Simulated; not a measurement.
# Timings for GeSiHO: PBE0 and CCSD(T)

GeSiHO (SMILES [O]1[Si-]=[GeH]1) has 4 atoms, and is taken here with a charge of −1 and with spin multiplicity 1. A run at the CCSD(T)/def2-TZVPPD level (159 basis functions) needed 28 s, on 2 threads of an Arm Neoverse V2. Every run below took under a minute.

Neighbour distances: Ge–Si 2.42 Å, Ge–O 2.11 Å, Si–O 1.68 Å, Ge–H 1.65 Å. Single points, run with an electronic-structure code. Each run used 2 threads of an Arm Neoverse V2.
- PBE0 (def2-TZVPD, 146 functions; also forces): 2.4 s; energy −2441.93121 hartree, HOMO–LUMO gap 2.84 eV
- CCSD(T) (def2-TZVPPD, 159 functions; 15 frozen orbitals): 28 s; energy −2440.42695 hartree, correlation energy −0.64833 hartree

No cost ratio is given, since the runs differ in settings.

The CCSD(T)/def2-TZVPPD run was launched with `dft run input.yaml --threads 2 --pin off --max-ram 4350MiB --events-out events.jsonl --progress --plain --runs-dir runs`.

Times are wall-clock times, each measured once on a shared host, where other jobs can slow it. The times of the program are those of a development build of December 2026. Unless noted, its times include a search for a lower state from other starts. The results hold for the settings shown, and need not be converged.
